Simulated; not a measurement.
Co3Zn: results and run times by method

The system is a crystal of composition Co3Zn. A relaxation of cell and atoms at the r²SCAN level (4 atoms, 14×14×14 k mesh) took 4.9 min, on 1 thread of an Arm Neoverse V1. Every run below took under ten minutes.

Starting cell: 4 atoms, space group Fm-3m, edges of 4.023 Å, angles of 60°, 11.51 Å³ per atom. Relaxations of cell and atoms, run with an electronic-structure code. Further output: populations. Settings: a 14×14×14 k mesh; spin-polarised. Each one ran with 1 thread of an Arm Neoverse V1.

Method  Basis        Relaxed volume (Å³/atom)  Gap (eV)  Net moment (μB)  Wall time
PBE     PAW, 420 eV  11.54                     none      4.59             2.3 min
r²SCAN  PAW, 500 eV  11.34                     none      5.20             4.9 min

No ratio is drawn from the two times, since the runs differ in settings.

The r²SCAN run was launched with:
    dft run input.yaml --threads 1 --pin off --max-ram 2560MiB --backend cpu --events-out ev --progress --plain --runs-dir out

Times are wall-clock times, each measured once on a host shared with other jobs, which makes it rough. The times of the program are those of a development build of December 2026. With spin, its times can include a search for a lower state. Some runs may not have reached the lowest state. Results belong to these settings; their convergence is not shown here.
